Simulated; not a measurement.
# What PBE and CCSD(T) cost for C3H4FNO

C3H4FNO (SMILES C=C(F)C(=N)O) has 10 atoms, and is taken here as neutral and with spin multiplicity 1. A run at the CCSD(T)/def2-TZVPP level (242 basis functions) finished in 2.5 min, on 4 threads of an Arm Neoverse V2. Every run below took under five minutes.

Neighbour distances include: C–F 1.33 Å, C–O 1.34 Å, C–N 1.26 Å, C–C 1.32 to 1.48 Å. Single points, computed with an electronic-structure code. Each one ran with 4 threads of an Arm Neoverse V2.

| Method | Basis | Energy (hartree) | Correlation energy (hartree) | HOMO–LUMO gap (eV) | Dipole (D) | Wall time | Notes |
| --- | --- | --- | --- | --- | --- | --- | --- |
| PBE-D4 | def2-TZVPP (242 functions) | −346.28378 | – | 4.26 | 1.27 | 1.8 s | also forces |
| r²SCAN-D4 | def2-TZVPP (242 functions) | −346.48536 | – | 4.64 | 1.35 | 3.4 s | also forces |
| PBE0-D4 | def2-TZVPP (242 functions) | −346.28618 | – | 6.46 | – | 2.0 s |  |
| ωB97M-V | def2-TZVPP (242 functions) | −346.54962 | – | 10.89 | 1.49 | 8.0 s | also forces |
| ωB97X-V | def2-TZVPP (242 functions) | −346.54485 | – | 11.05 | – | 5.5 s |  |
| B2PLYP | def2-TZVPP (242 functions) | −346.41292 | – | – | – | 4.1 s | 6 frozen orbitals |
| MP2 | def2-QZVPP (462 functions) | −346.05290 | −1.24397 | – | – | 20 s | 6 frozen orbitals |
| CCSD(T) | def2-TZVPP (242 functions) | −346.01983 | −1.22609 | – | – | 2.5 min | 6 frozen orbitals |

On like hardware and at like settings, r²SCAN-D4/def2-TZVPP took about 1.9 times as long as PBE-D4/def2-TZVPP, and ωB97M-V/def2-TZVPP about 4.5 times. No ratio to PBE-D4/def2-TZVPP is drawn for the other higher levels, since the runs differ in settings.

The CCSD(T)/def2-TZVPP run was launched with `dft run in.yaml --threads 4 --pin off --events-out ev --progress --plain --max-ram 10444MiB`.

Times are wall-clock times, each measured once on a host shared with other jobs, which makes it rough. The times of the program are those of a development build of December 2026. Unless noted, its times include a search for a lower state from other starts. Results belong to these settings; their convergence is not shown here.
